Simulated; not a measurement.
# C4H3FS at 2 levels of theory: results, times and hardware

C4H3FS has 9 atoms, and is taken here with a charge of +1 and with spin multiplicity 2. A run at the B3LYP/x2c-TZVPPall level (239 basis functions) needed 34 s, on 4 threads of an Arm Neoverse V1. Every run below took under a minute.

Neighbour distances: C–S 1.71 to 1.72 Å, C–F 1.32 Å, C–C 1.36 to 1.42 Å, C–H 1.08 Å. Single point with forces, computed with an electronic-structure code. Settings: x2c-TZVPPall (239 functions); unrestricted. B3LYP took 34 s on 4 threads of an Arm Neoverse V1. Result: energy −653.28487 hartree.

Another geometry was used too. Neighbour distances: C–S 1.71 to 1.81 Å, C–F 1.31 Å, C–C 1.32 to 1.41 Å, C–H 1.03 to 1.18 Å. The geometry need not be a minimum. Single point with forces, computed with an electronic-structure code. Settings: def2-mTZVPP (142 functions); restricted open-shell. BLYP took 15 s on 4 threads of an Arm Neoverse V1. Result: energy −651.91938 hartree.

The B3LYP/x2c-TZVPPall run was launched with `dft run in.yaml --threads 4 --pin off --events-out ev --progress --plain --max-ram 10444MiB`.

Times are wall-clock times, each measured once on a shared host, where other jobs can slow it. The times of the program are those of a development build of December 2026. Unless noted, its times include a search for a lower state from other starts. Results belong to these settings; their convergence is not shown here.
